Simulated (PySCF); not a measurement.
# What B97-D and PBE0 cost for C5H7FOS

C5H7FOS (SMILES O=C1CSC(CF)C1) has 15 atoms, and is taken here as neutral and with spin multiplicity 1. An NMR calculation at the PBE0/pcSseg-1 level (178 basis functions) took 37 s in PySCF, on 1 thread of an Arm Neoverse N1. Every run below took under a minute.

Neighbour distances include: C–S 1.81 to 1.84 Å, C–F 1.37 Å, C–O 1.20 Å, C–C 1.51 to 1.53 Å. NMR calculation, run with PySCF 2.14.0 (with in-house routines). Settings: pcSseg-1 (178 functions); density fitting. PBE0 took 37 s on 1 thread of an Arm Neoverse N1. Result: mean C shielding 97.0 ppm, mean H shielding 28.22 ppm, HOMO–LUMO gap 5.89 eV.

Neighbour distances include: C–S 1.81 to 1.84 Å, C–F 1.37 Å, C–O 1.20 Å, C–C 1.51 to 1.53 Å. TDDFT calculation with polarisability and fields on a grid, run with PySCF 2.14.0 (with in-house routines). Settings: def2-SVPD (229 functions); density fitting. B97-D (6 singlets and 2 triplets; Tamm–Dancoff) took 53 s on 1 thread of an Arm Neoverse V1. Result: lowest singlet excitation 3.68 eV, HOMO–LUMO gap 3.62 eV.

Times are wall-clock times, each measured once on a host shared with other jobs, which makes it rough. Results belong to these settings; their convergence is not shown here.
